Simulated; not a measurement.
# What PBE and CCSD(T) cost for CH10AlNSi

CH10AlNSi has 14 atoms, and is taken here as neutral and with spin multiplicity 1. A run at the CCSD(T)/def2-TZVPP level (286 basis functions) took 98 s, on 8 threads of an AMD EPYC 7R43 (Zen 3). Every run below took under five minutes.

Neighbour distances include: Al–Si 2.64 Å, Al–N 1.78 Å, Al–C 1.95 Å, Si–H 1.49 to 1.50 Å. The geometry comes from a search for a transition state. Single points, computed with an electronic-structure code. Each one ran with 8 threads of an AMD EPYC 7R43 (Zen 3).

| Method | Basis | Energy (hartree) | Correlation energy (hartree) | HOMO–LUMO gap (eV) | Wall time | Notes |
| --- | --- | --- | --- | --- | --- | --- |
| BLYP-D4 | def2-TZVPP (286 functions) | −630.78231 | – | – | 2.1 s |  |
| PBE-D4 | def2-TZVPP (286 functions) | −630.40491 | – | – | 2.0 s |  |
| B97M-V | def2-TZVPP (286 functions) | −630.68458 | – | – | 7.0 s |  |
| r²SCAN-D4 | def2-TZVPP (286 functions) | −630.71219 | – | – | 3.7 s |  |
| HF | STO-3G (38 functions) | −621.46680 | – | – | 0.15 s |  |
| B3LYP-D4 | def2-TZVPP (286 functions) | −630.89270 | – | – | 2.7 s |  |
| PBE0-D4 | def2-TZVPP (286 functions) | −630.46937 | – | 5.83 | 2.8 s |  |
| ωB97M-V | def2-TZVPP (286 functions) | −630.70430 | – | – | 6.5 s |  |
| PBE-QIDH | def2-TZVPP (286 functions) | −630.27153 | – | – | 5.5 s | 12 frozen orbitals |
| MP2 | def2-QZVPP (554 functions) | −629.70810 | −0.69831 | – | 20 s | 12 frozen orbitals |
| RPA@PBE | def2-TZVPP (286 functions) | −630.10670 | −1.17107 | – | 5.5 s | 12 frozen orbitals |
| CCSD(T) | def2-TZVPP (286 functions) | −629.72906 | −0.74095 | – | 98 s | 12 frozen orbitals |

At the same numerical settings on the same kind of machine, PBE-QIDH/def2-TZVPP took about 2.7 times as long as PBE-D4/def2-TZVPP, RPA@PBE/def2-TZVPP about 2.7 times and CCSD(T)/def2-TZVPP about 49 times. No ratio to PBE-D4/def2-TZVPP is drawn for MP2/def2-QZVPP, since the runs differ in settings.

The CCSD(T)/def2-TZVPP run was launched with `dft run in.yaml --threads 8 --pin off --events-out ev --progress --plain --max-ram 19148MiB`.

Each time is the wall time of a single run on a host shared with other jobs, which makes it rough. The program was a development build of December 2026, and later builds may differ in speed. Unless noted, its times include a search for a lower state from other starts. The results hold for the settings shown, and need not be converged.
